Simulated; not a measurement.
# How long does r²SCAN take for Sn6Ge?

The system is a crystal of composition Sn6Ge. A run at the r²SCAN level (14 atoms, 6×6×6 k mesh) finished in 5.8 min, on 1 thread of an Arm Neoverse V2. Every run below took under ten minutes.

Cell: 14 atoms, space group R-3, edges of 7.993 Å, angles of 99.6°, 34.73 Å³ per atom. Single points with forces and stress, run with an electronic-structure code. Settings: no spin polarisation. Each one ran with 1 thread of an Arm Neoverse V2.

| Method | Basis | k mesh | Gap (eV) | Pressure (GPa) | Largest force (eV/Å) | Wall time |
| --- | --- | --- | --- | --- | --- | --- |
| PBE | PAW, 420 eV | 3×3×3 | none | 0.1 | 0.024 | 25 s |
| r²SCAN | PAW, 500 eV | 6×6×6 | none | −1.7 | 0.019 | 5.8 min |

No ratio is drawn from the two times, since the runs differ in settings.

The r²SCAN run was launched with `dft run input.yaml --threads 1 --pin off --max-ram 2560MiB --backend cpu --events-out ev --progress --plain --runs-dir out`.

Times are wall-clock times, each measured once on a shared host, where other jobs can slow it. The times of the program are those of a development build of December 2026. The results hold for the settings shown, and need not be converged.
